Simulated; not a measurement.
# MoCl5F: results and run times by method

MoCl5F has 7 atoms, and is taken here with a charge of +1 and with spin multiplicity 2. A run at the B3LYP/def2-SVPD level (192 basis functions) finished in 46 s, on 4 threads of an Arm Neoverse V1. Every run below took under five minutes.

Neighbour distances: Mo–Cl 2.26 to 2.27 Å, Mo–F 1.85 Å. Single point with forces, run with an electronic-structure code. Settings: def2-SVPD (192 functions); unrestricted; core potential. B3LYP took 46 s on 4 threads of an Arm Neoverse V1. Result: energy −2468.13688 hartree.

Another geometry was used too. Neighbour distances: Mo–Cl 2.27 to 2.29 Å, Mo–F 1.84 Å. Single point, computed with an electronic-structure code. Settings: def2-SVPD (192 functions); unrestricted; core potential. PBE0 took 2.3 min on 2 threads of an Arm Neoverse N1. Result: energy −2467.18002 hartree.

The B3LYP run was launched with `dft run in.yaml --threads 4 --pin off --events-out ev --progress --plain --max-ram 11315MiB`.

Each time is the wall time of a single run on a shared host, where other jobs can slow it. The times of the program are those of a development build of December 2026. Unless noted, its times include a search for a lower state from other starts. Results belong to these settings; their convergence is not shown here.
